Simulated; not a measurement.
# I2: results and run times by method

I2 (SMILES I[I+]) has 2 atoms, and is taken here with a charge of +1 and with spin multiplicity 2. A run at the CCSD(T)/def2-QZVPP level (164 basis functions) needed 8.5 s, on one NVIDIA H100 GPU and 2 threads of an AMD EPYC 7R13 (Zen 3). Every run below took under ten seconds.

Neighbour distances: I–I 2.57 Å. Single points, run with an electronic-structure code. Settings: unrestricted; core potential.

| Method | Basis | Energy (hartree) | Correlation energy (hartree) | Wall time | Hardware | Notes |
| --- | --- | --- | --- | --- | --- | --- |
| LDA | def2-TZVPP (100 functions) | −594.25706 | – | 1.2 s | 2 threads, AMD EPYC 7R13 (Zen 3) |  |
| revPBE-D4 | def2-TZVPP (100 functions) | −595.18463 | – | 1.6 s | 2 threads, AMD EPYC 7R13 (Zen 3) |  |
| B97M-V | def2-TZVPP (100 functions) | −595.06114 | – | 6.0 s | 2 threads, AMD EPYC 7R13 (Zen 3) |  |
| r²SCAN-D4 | def2-TZVPP (100 functions) | −595.32009 | – | 3.6 s | 2 threads, AMD EPYC 7R13 (Zen 3) | also forces |
| HSE06-D4 | def2-TZVPP (100 functions) | −595.11296 | – | 2.3 s | 2 threads, AMD EPYC 7R13 (Zen 3) |  |
| PBE0-D4 | def2-TZVPP (100 functions) | −595.11570 | – | 2.2 s | 2 threads, AMD EPYC 7R13 (Zen 3) |  |
| r²SCANh-D4 | def2-TZVPP (100 functions) | −595.29725 | – | 4.1 s | 2 threads, AMD EPYC 7R13 (Zen 3) |  |
| PBE-QIDH | def2-TZVPP (100 functions) | −594.79845 | – | 3.8 s | 2 threads, AMD EPYC 7R13 (Zen 3) | 8 frozen orbitals |
| RPA@PBE | def2-TZVPP (100 functions) | −594.19170 | −1.20852 | 3.7 s | 2 threads, AMD EPYC 7R13 (Zen 3) | 8 frozen orbitals |
| CCSD(T) | def2-TZVPP (100 functions) | −593.94234 | −0.93581 | 9.5 s | 1 × NVIDIA H100 + 2 threads, AMD EPYC 7R13 (Zen 3) | 8 frozen orbitals |
| CCSD(T) | def2-QZVPP (164 functions) | −594.25508 | −1.24387 | 8.5 s | 1 × NVIDIA H100 + 2 threads, AMD EPYC 7R13 (Zen 3) | 8 frozen orbitals |

No ratio to LDA/def2-TZVPP is drawn for the higher levels, because of different hardware or settings or searches for a lower state.

Another geometry was used too. Neighbour distances: I–I 2.66 Å. Single points, computed with an electronic-structure code. Settings: unrestricted; core potential. Each run used 4 threads of an Arm Neoverse V2.

| Method | Basis | Energy (hartree) | Correlation energy (hartree) | Wall time | Notes |
| --- | --- | --- | --- | --- | --- |
| PBE-D4 | def2-TZVPP (100 functions) | −595.07471 | – | 1.1 s |  |
| MP2 | def2-QZVPP (164 functions) | −594.30857 | −1.29906 | 8.5 s | 8 frozen orbitals |

No cost ratio is given, since the runs differ in settings.

The CCSD(T)/def2-QZVPP run was launched with `dft run in.yaml --threads 2 --pin off --events-out ev --progress --plain --max-ram 32768MiB --backend cuda --devices 0, --max-vram 18GiB`.

Times are wall-clock times, each measured once on a host shared with other jobs, which makes it rough. Other jobs may have used the GPU too. The program was a development build of December 2026, and later builds may differ in speed. Unless noted, its times include a search for a lower state from other starts. Results belong to these settings; their convergence is not shown here.
